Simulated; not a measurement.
# What r²SCAN and CCSD(T) cost for SiN2H2F

SiN2H2F (SMILES NN=[Si]F) has 6 atoms, and is taken here as neutral and with spin multiplicity 2. A run at the CCSD(T)/def2-SVP level (70 basis functions) needed 11 s, on 1 thread of an Intel Xeon Platinum 8259CL (Cascade Lake). Every run below took under a minute.

Neighbour distances: Si–F 1.64 Å, Si–N 1.69 Å, N–N 1.30 Å, N–H 1.02 Å. Single points, computed with an electronic-structure code. Settings: unrestricted. Each one ran with 1 thread of an Intel Xeon Platinum 8259CL (Cascade Lake).

| Method | Basis | Energy (hartree) | Correlation energy (hartree) | Wall time | Notes |
| --- | --- | --- | --- | --- | --- |
| MP2 | def2-TZVPP (163 functions) | −499.25911 | −0.73832 | 10 s | 8 frozen orbitals |
| CCSD(T) | def2-SVP (70 functions) | −498.77469 | −0.62352 | 11 s | 8 frozen orbitals |

No ratio is drawn from the two times, since the runs differ in settings.

Another geometry was used too. Neighbour distances: Si–F 1.63 Å, Si–N 1.65 Å, N–N 1.34 Å, N–H 1.02 Å. Single point, run with an electronic-structure code. Settings: def2-SVP (70 functions); unrestricted; no search from other starts. r²SCAN-D4 took 2.9 s on 1 thread of an Intel Xeon Platinum 8259CL (Cascade Lake). Result: energy −499.62946 hartree.

The CCSD(T)/def2-SVP run was launched with `dft run input.yaml --threads 1 --pin off --max-ram 2610MiB --events-out events.jsonl --progress --plain --runs-dir runs`.

Each time is the wall time of a single run on a shared host, where other jobs can slow it. The times of the program are those of a development build of December 2026. Unless noted, its times include a search for a lower state from other starts. The results hold for the settings shown, and need not be converged.
